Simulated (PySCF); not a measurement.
# C3HoN3: results and run times by method

C3HoN3 has 7 atoms, and is taken here as neutral and with spin multiplicity 1. A run at the TPSSh level (117 basis functions) finished in 9.5 s in PySCF, on 2 threads of an Arm Neoverse V1, building on an earlier run. Every run below took under ten seconds.

Neighbour distances: Ho–C 2.33 Å, C–N 1.17 Å. Single points with forces, run with PySCF 2.14.0. Settings: Ho lcecp-1-SVP with ECP56, C def2-SVP, N def2-SVP (117 functions); density fitting; 10 f electrons in the core, outside the multiplicity; started from an earlier run. Each one ran with 2 threads of an Arm Neoverse V1.

| Method | Energy (hartree) | HOMO–LUMO gap (eV) | Wall time |
| --- | --- | --- | --- |
| BLYP | −315.92550 | 3.54 | 6.6 s |
| TPSSh | −316.01385 | 5.02 | 9.5 s |

No cost ratio is given, because of a start from an earlier run.

The TPSSh run was launched with `OMP_NUM_THREADS=2 python run.py`.

Each time is the wall time of a single run on a host shared with other jobs, which makes it rough. The results hold for the settings shown, and need not be converged.
